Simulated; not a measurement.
# What PBE and CCSD(T) cost for Pd2S3

Pd2S3 has 5 atoms, and is taken here as neutral and with spin multiplicity 1. A run at the CCSD(T)/def2-TZVP level (191 basis functions) finished in 2.6 min, on 4 threads of an AMD EPYC 9B14, building on an earlier run. Every run below took under five minutes.

Neighbour distances: Pd–Pd 2.80 Å, Pd–S 2.33 Å, S–S 2.19 Å. Single points, run with an electronic-structure code. Settings: no search from other starts. Each run used 4 threads of an AMD EPYC 9B14.

| Method | Basis | Energy (hartree) | Correlation energy (hartree) | HOMO–LUMO gap (eV) | Dipole (D) | Wall time | Notes |
| --- | --- | --- | --- | --- | --- | --- | --- |
| BLYP-D4 | def2-TZVP (191 functions) | −1450.48514 | – | 0.50 | – | 2.0 s | core potential; started from an earlier run |
| PBE-D4 | def2-TZVP (191 functions) | −1450.07307 | – | 0.51 | 1.77 | 2.1 s | core potential; started from an earlier run; also forces |
| r²SCAN-D4 | def2-TZVP (191 functions) | −1450.52144 | – | 0.70 | – | 4.3 s | core potential; started from an earlier run |
| HF | STO-3G (81 functions) | −10958.09410 | – | 4.62 | – | 2.3 s |  |
| PBE0-D4 | def2-TZVP (191 functions) | −1450.06784 | – | 2.31 | – | 3.0 s | core potential; started from an earlier run |
| r²SCANh-D4 | def2-TZVP (191 functions) | −1450.46518 | – | 1.41 | – | 4.7 s | core potential; started from an earlier run |
| ωB97M-V | def2-TZVP (191 functions) | −1450.26810 | – | 6.05 | – | 8.5 s | core potential; started from an earlier run |
| RPA@PBE | def2-TZVP (191 functions) | −1448.78063 | −2.21846 | – | – | 4.4 s | 15 frozen orbitals; core potential; started from an earlier run |
| CCSD(T) | def2-TZVP (191 functions) | −1448.27883 | −1.61054 | – | – | 2.6 min | 15 frozen orbitals; core potential; started from an earlier run |

No ratio to PBE-D4/def2-TZVP is drawn for the higher levels, since the runs differ in settings.

The CCSD(T)/def2-TZVP run was launched with `dft run in.yaml --threads 4 --pin off --events-out ev --progress --plain --max-ram 4787MiB`.

Each time is the wall time of a single run on a host shared with other jobs, which makes it rough. The program was a development build of December 2026, and later builds may differ in speed. The results hold for the settings shown, and need not be converged.
